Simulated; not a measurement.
Si7Te8 at 6 levels of theory: results, times and hardware

Si7Te8 has 15 atoms, and is taken here with a charge of −1 and with spin multiplicity 2. A run at the RPA@PBE/def2-SVP level (334 basis functions) needed 7.5 s, on one NVIDIA H100 GPU and 2 threads of an AMD EPYC 7R13 (Zen 3), building on an earlier run.

Neighbour distances: Si–Te 2.49 to 2.91 Å, Si–Si 2.42 Å. Single points, computed with an electronic-structure code. Settings: unrestricted; no search from other starts; core potential; started from an earlier run. Each one ran with one NVIDIA H100 GPU and 2 threads of an AMD EPYC 7R13 (Zen 3).

Method     Basis                      Energy (hartree)  Correlation energy (hartree)  Wall time  Notes
PBE-D4     def2-SVP (334 functions)   −4169.43067       –                             5.0 s
r²SCAN-D4  def2-TZVP (659 functions)  −4171.83891       –                             14 s       density fitting
PBE0-D4    def2-SVP (334 functions)   −4169.70876       –                             6.5 s
ωB97M-V    def2-TZVP (659 functions)  −4170.79989       –                             28 s       density fitting
MP2        def2-SVP (334 functions)   −4159.71295       −1.66324                      7.5 s      67 frozen orbitals
RPA@PBE    def2-SVP (334 functions)   −4160.44440       −2.58229                      7.5 s      67 frozen orbitals

No ratio to PBE-D4/def2-SVP is drawn for the higher levels, because of different settings or a start from an earlier run.

The RPA@PBE/def2-SVP run was launched with:
    dft run in.yaml --threads 2 --pin off --events-out ev --progress --plain --max-ram 22528MiB --backend cuda --devices 0, --max-vram 18GiB

Each time is the wall time of a single run on a host shared with other jobs, which makes it rough. Other jobs may have used the GPU too. The program was a development build of December 2026, and later builds may differ in speed. Results belong to these settings; their convergence is not shown here.
